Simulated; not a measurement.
# The cost of calculations on W17S35Cl

The system is a supercell of composition W17S35Cl. A run at the HSE06 level (53 atoms, 1×1×1 shifted k mesh) took 66 s, on one NVIDIA H100 GPU and 2 threads of an AMD EPYC 7R13 (Zen 3), building on an earlier run. Every run below took under five minutes.

Cell: 53 atoms, edges of 9.381, 9.381 and 12.165 Å, angles of 90°, 90° and 120°, 17.49 Å³ per atom. Single points with forces, computed with an electronic-structure code. Settings: a 1×1×1 shifted k mesh; spin-polarised; total moment held. Hardware for each run: one NVIDIA H100 GPU and 2 threads of an AMD EPYC 7R13 (Zen 3).
- LDA (plane waves to 420 eV with PAW (an earlier set)): 6.5 s; no gap, largest force 0.444 eV/Å, net moment 3.00 μB
- PBE (plane waves to 550 eV with PAW (an earlier set)): 5.0 s; gap 0.02 eV, largest force 0.014 eV/Å, net moment 3.00 μB
- r²SCAN (plane waves to 500 eV with PAW (an earlier set)): 8.3 s; gap 0.20 eV, largest force 0.319 eV/Å, net moment 3.00 μB
- HSE06 (plane waves to 420 eV with PAW (an earlier set); started from an earlier run; also populations, field gradients and analysis of states): 66 s; largest force 0.563 eV/Å

No ratio to PBE is drawn for r²SCAN or HSE06, since the runs differ in settings. At one k point in this cell, the results of HSE06 may be off.

Each time is the wall time of a single run on a shared host, where other jobs can slow it. Other jobs may have used the GPU too. The times of the program are those of a development build of December 2026. With spin, its times can include a search for a lower state. Gaps lie between the cell's highest filled and lowest empty level on the k mesh. The 1×1×1 mesh is coarse, and a denser one would cost more. Results belong to these settings; their convergence is not shown here.
